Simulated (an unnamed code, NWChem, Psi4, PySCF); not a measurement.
Timings for C6H2I2OS: PBE and more

C6H2I2OS (SMILES O=C1C(I)=CC(=S)C=C1I) has 12 atoms, and is taken here as neutral and with spin multiplicity 1.

Neighbour distances include: C–I 2.09 Å, C–S 1.66 Å, C–O 1.21 Å, C–C 1.35 to 1.47 Å. Single points with forces, run with PySCF 2.14.0. Settings: def2-SVP (178 functions); core potential.

Method  Energy (hartree)  Correlation energy (hartree)  HOMO–LUMO gap (eV)  Dipole (D)  Wall time  Hardware                                         Notes
PBE     −1297.71626       –                             0.83                0.63        22 s       8 threads, Intel Xeon Platinum 8375C (Ice Lake)  density fitting with def2-universal-jkfit
TPSS    −1298.11927       –                             1.00                0.63        62 s       8 threads, AMD EPYC 7R43 (Zen 3)
r²SCAN  −1298.30070       –                             1.05                0.74        44 s       8 threads, AMD EPYC 7R43 (Zen 3)                 density fitting with def2-universal-jkfit
HF      −1293.63978       –                             8.20                1.82        18 s       8 threads, AMD EPYC 7R43 (Zen 3)
B3LYP   −1298.45464       –                             2.40                1.02        43 s       8 threads, AMD EPYC 7R43 (Zen 3)
PBE0    −1297.79823       –                             2.77                1.03        47 s       8 threads, AMD EPYC 7R43 (Zen 3)
MP2     −1294.95563       −1.31585                      –                   –           57 s       8 threads, AMD EPYC 7R43 (Zen 3)                 20 frozen orbitals

With matching settings and hardware, PBE0 took about 0.75 times as long as TPSS, and MP2 about as long. A ratio under one can come from fewer iterations or a quieter host.

Another geometry was used too. Neighbour distances include: C–I 2.08 Å, C–S 1.64 Å, C–O 1.21 Å, C–C 1.35 to 1.49 Å. Single points, computed with the unnamed code. Settings: core potential.

Method   Basis                       Energy (hartree)  Correlation energy (hartree)  Hardware                                        Notes
PBE0-D4  def2-TZVP (366 functions)   −1298.30817       –                             8 threads, Arm Neoverse V2
MP2      def2-TZVPP (387 functions)  −1296.46504       −2.31818                      8 threads, Intel Xeon 6975P-C (Granite Rapids)  20 frozen orbitals; no search from other starts
CCSD(T)  def2-SVP (178 functions)    −1295.05789       −1.41434                      8 threads, Intel Xeon 6975P-C (Granite Rapids)  20 frozen orbitals; no search from other starts

No ratio to PBE0-D4/def2-TZVP is drawn for MP2/def2-TZVPP or CCSD(T)/def2-SVP, since the runs differ in hardware and settings.

Neighbour distances include: C–I 2.09 Å, C–S 1.66 Å, C–O 1.21 Å, C–C 1.35 to 1.47 Å. Single points, run with Psi4 1.11. Settings: core potential.

Method  Basis                       Energy (hartree)  Correlation energy (hartree)  HOMO–LUMO gap (eV)  Dipole (D)  Hardware                                               Notes
EDF1    def2-TZVP (366 functions)   −1299.41148       –                             –                   0.67        1 thread, Intel Xeon 6975P-C (Granite Rapids)          unrestricted; density fitting; also forces
TPSS    def2-SVP (178 functions)    −1298.11927       –                             1.00                0.62        1 thread, Intel Xeon Platinum 8488C (Sapphire Rapids)
HF      def2-SVP (178 functions)    −1293.63978       –                             8.20                1.82        1 thread, Intel Xeon Platinum 8488C (Sapphire Rapids)  also forces
M06     def2-TZVPP (387 functions)  −1298.64826       –                             2.84                0.84        1 thread, Intel Xeon 6975P-C (Granite Rapids)          density fitting
MP2     def2-SVPD (256 functions)   −1295.04944       −1.38726                      –                   –           1 thread, AMD EPYC 9R14 (Zen 4)                        20 frozen orbitals; density fitting; density fitting for correlation; also forces

No ratio to EDF1/def2-TZVP is drawn for TPSS/def2-SVP, M06/def2-TZVPP or MP2/def2-SVPD, since the runs differ in hardware or settings.

The geometry is the same as just above. Single points with forces, computed with NWChem 7.3.0. Settings: def2-SVP (178 functions); core potential.

Method  Energy (hartree)  Correlation energy (hartree)  HOMO–LUMO gap (eV)  Dipole (D)  Hardware                                               Notes
TPSS    −1298.11927       –                             1.00                0.63        1 thread, Intel Xeon Platinum 8259CL (Cascade Lake)
HF      −1293.63978       –                             –                   –           1 thread, Intel Xeon Platinum 8488C (Sapphire Rapids)
PBE0    −1297.79824       –                             2.77                1.03        1 thread, Intel Xeon Platinum 8488C (Sapphire Rapids)
MP2     −1294.95563       −1.31585                      –                   –           1 thread, Intel Xeon 6975P-C (Granite Rapids)          20 frozen orbitals

No ratio to TPSS is drawn for PBE0 or MP2, since the runs differ in hardware or settings.

The CCSD(T)/def2-SVP run was launched with:
    dft run input.yaml --threads 8 --pin off --max-ram 27840MiB --events-out events.jsonl --progress --plain --runs-dir runs

Each time is the wall time of a single run on a shared host, where other jobs can slow it. The results hold for the settings shown, and need not be converged.
